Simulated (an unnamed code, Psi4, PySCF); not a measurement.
What CCSD(T) cost for AlN2H5S

AlN2H5S (SMILES [NH2][Al]([NH2])[SH]) has 9 atoms, and is taken here as neutral and with spin multiplicity 1. A run at the CCSD(T)/def2-TZVPP level (216 basis functions) needed 33 s in the unnamed code, on 4 threads of an Arm Neoverse V2.

Neighbour distances: Al–S 2.19 Å, Al–N 1.76 to 1.77 Å, S–H 1.34 Å, N–H 1.01 Å. Single points, run with the unnamed code. Hardware for each run: 4 threads of an Arm Neoverse V2.

Method     Basis                       Energy (hartree)  Correlation energy (hartree)  HOMO–LUMO gap (eV)  Dipole (D)  Wall time  Notes
LDA        def2-TZVPP (216 functions)  −749.98870        –                             4.90                –           0.75 s
revPBE-D4  def2-TZVPP (216 functions)  −753.18691        –                             4.94                –           1.1 s
B97M-V     def2-TZVPP (216 functions)  −753.15692        –                             5.42                –           5.0 s
r²SCAN-D4  def2-TZVPP (216 functions)  −753.22295        –                             5.75                2.15        2.7 s      also forces
HSE06-D4   def2-TZVPP (216 functions)  −752.93752        –                             6.36                –           1.7 s
LC-ωPBE    def2-TZVPP (216 functions)  −753.07359        –                             12.03               –           1.4 s
PBE0-D4    def2-TZVPP (216 functions)  −752.95715        –                             7.13                –           1.6 s
B2PLYP     def2-TZVPP (216 functions)  −753.00728        –                             –                   –           2.6 s      12 frozen orbitals
MP2        def2-QZVPP (404 functions)  −752.22847        −0.73855                      –                   –           8.5 s      12 frozen orbitals
RPA@PBE    def2-TZVPP (216 functions)  −752.54444        −1.12265                      –                   –           3.1 s      12 frozen orbitals
CCSD(T)    def2-TZVPP (216 functions)  −752.21596        −0.75063                      –                   –           33 s       12 frozen orbitals

On like hardware and at like settings, B2PLYP/def2-TZVPP took about 2.4 times as long as revPBE-D4/def2-TZVPP, RPA@PBE/def2-TZVPP about 2.8 times and CCSD(T)/def2-TZVPP about 30 times. No ratio to revPBE-D4/def2-TZVPP is drawn for r²SCAN-D4/def2-TZVPP or MP2/def2-QZVPP, since the runs differ in settings.

Neighbour distances: Al–S 2.19 Å, Al–N 1.76 to 1.77 Å, S–H 1.34 Å, N–H 1.01 Å. Single points, computed with PySCF 2.14.0. Settings: def2-TZVPP (216 functions). Each run used 1 thread of an Intel Xeon Platinum 8259CL (Cascade Lake).

Method     Energy (hartree)  Correlation energy (hartree)  HOMO–LUMO gap (eV)  Dipole (D)  Notes
PBE-D4     −752.89359        –                             4.90                2.09        density fitting with def2-universal-jkfit
r²SCAN-D4  −753.22305        –                             5.75                2.15        density fitting with def2-universal-jkfit
M06-2X     −753.25294        –                             8.98                2.11        density fitting with def2-universal-jkfit
B2PLYP     −753.00728        –                             –                   –           12 frozen orbitals
MP2        −752.15033        −0.68501                      –                   –           12 frozen orbitals

No ratio to PBE-D4 is drawn for the higher levels, since the runs differ in settings.

Neighbour distances: Al–S 2.19 Å, Al–N 1.76 to 1.77 Å, S–H 1.34 Å, N–H 1.01 Å. Single points, computed with Psi4 1.11. Settings: density fitting. Each one ran with 2 threads of an Intel Xeon 6975P-C (Granite Rapids).

Method     Basis                       Energy (hartree)  Correlation energy (hartree)  HOMO–LUMO gap (eV)  Dipole (D)  Notes
PBE-D4     def2-TZVPP (216 functions)  −752.89361        –                             4.91                2.09
r²SCAN-D4  def2-TZVPP (216 functions)  −753.22298        –                             5.75                2.15
B3LYP-D4   def2-TZVPP (216 functions)  −753.39113        –                             6.58                2.10
MP2        def2-QZVPP (404 functions)  −752.22808        −0.73842                      –                   –           12 frozen orbitals; density fitting for correlation
CCSD(T)    def2-TZVPP (216 functions)  −752.21656        −0.75147                      –                   –           12 frozen orbitals; density fitting for correlation

No ratio to PBE-D4/def2-TZVPP is drawn for the higher levels, since the runs differ in settings.

The CCSD(T)/def2-TZVPP (unnamed code) run was launched with:
    dft run in.yaml --threads 4 --pin off --events-out ev --progress --plain --max-ram 10444MiB

Times are wall-clock times, each measured once on a shared host, where other jobs can slow it. The unnamed code was a development build of December 2026, and later builds may differ in speed. Unless noted, its times include a search for a lower state from other starts. Results belong to these settings; their convergence is not shown here.
